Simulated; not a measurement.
# The cost of calculations on CH4Cl2Ge

CH4Cl2Ge (SMILES [CH3][GeH]([Cl])[Cl]) has 8 atoms, and is taken here as neutral and with spin multiplicity 3, which need not be its ground state. A run at the BHLYP-D4/aug-cc-pVTZ level (297 basis functions) needed 76 s, on 4 threads of an AMD EPYC 9R45 (Zen 5).

Neighbour distances: Ge–Cl 2.15 Å, Ge–C 1.93 Å, Ge–H 1.53 Å, C–H 1.09 Å. Single points with forces, computed with an electronic-structure code. Settings: restricted open-shell. Hardware for each run: 4 threads of an AMD EPYC 9R45 (Zen 5).
- SVWN5 (def2-TZVP, 177 functions): 3.7 s; energy −3031.33322 hartree, dipole 2.60 D
- BHLYP-D4 (aug-cc-pVTZ, 297 functions): 76 s; energy −3037.81863 hartree, dipole 3.09 D

No cost ratio is given, since the runs differ in settings.

The BHLYP-D4/aug-cc-pVTZ run was launched with `dft run in.yaml --threads 4 --pin off --events-out ev --progress --plain --max-ram 10444MiB`.

Each time is the wall time of a single run on a host shared with other jobs, which makes it rough. The times of the program are those of a development build of December 2026. Unless noted, its times include a search for a lower state from other starts. Results belong to these settings; their convergence is not shown here.
